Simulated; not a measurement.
# Timings for InBGeNH7SO: BLYP, CCSD(T) and more

InBGeNH7SO has 13 atoms, and is taken here as neutral and with spin multiplicity 1. A run at the CCSD(T)/def2-TZVPP level (331 basis functions) finished in 20 s, on one NVIDIA H100 GPU and 2 threads of an AMD EPYC 7R13 (Zen 3). Every run below took under a minute.

Neighbour distances include: In–Ge 3.14 Å, In–S 2.80 Å, In–N 2.14 Å, Ge–S 2.30 Å. Single points, run with an electronic-structure code. Settings: core potential. Each run used one NVIDIA H100 GPU and 2 threads of an AMD EPYC 7R13 (Zen 3).

| Method | Basis | Energy (hartree) | Correlation energy (hartree) | HOMO–LUMO gap (eV) | Dipole (D) | Wall time | Notes |
| --- | --- | --- | --- | --- | --- | --- | --- |
| BLYP-D4 | def2-TZVPP (331 functions) | −2824.54185 | – | 4.22 | – | 7.0 s |  |
| revPBE-D4 | def2-TZVPP (331 functions) | −2824.35515 | – | 4.35 | – | 6.5 s |  |
| B97M-V | def2-TZVPP (331 functions) | −2824.06298 | – | 4.74 | – | 11 s |  |
| r²SCAN-D4 | def2-TZVPP (331 functions) | −2824.51863 | – | 4.88 | 2.37 | 8.0 s | also forces |
| BHLYP-D4 | def2-TZVPP (331 functions) | −2824.39587 | – | 8.11 | – | 6.0 s |  |
| HSE06-D4 | def2-TZVPP (331 functions) | −2823.97227 | – | 5.53 | – | 6.0 s |  |
| PBE0-D4 | def2-TZVPP (331 functions) | −2823.98943 | – | 6.28 | – | 7.5 s |  |
| B2PLYP | def2-TZVPP (331 functions) | −2823.73283 | – | – | – | 7.5 s | 21 frozen orbitals |
| MP2 | def2-QZVPP (622 functions) | −2822.23300 | −1.79341 | – | – | 16 s | 21 frozen orbitals |
| RPA@PBE | def2-TZVPP (331 functions) | −2822.29350 | −2.02059 | – | – | 15 s | 21 frozen orbitals |
| CCSD(T) | def2-TZVPP (331 functions) | −2821.74795 | −1.37070 | – | – | 20 s | 21 frozen orbitals |

No ratio to BLYP-D4/def2-TZVPP is drawn for the higher levels, because of different settings or a GPU on a shared host.

The CCSD(T)/def2-TZVPP run was launched with `dft run in.yaml --threads 2 --pin off --events-out ev --progress --plain --max-ram 32768MiB --backend cuda --devices 0, --max-vram 18GiB`.

Times are wall-clock times, each measured once on a host shared with other jobs, which makes it rough. Other jobs may have used the GPU too. The times of the program are those of a development build of December 2026. Unless noted, its times include a search for a lower state from other starts. Results belong to these settings; their convergence is not shown here.
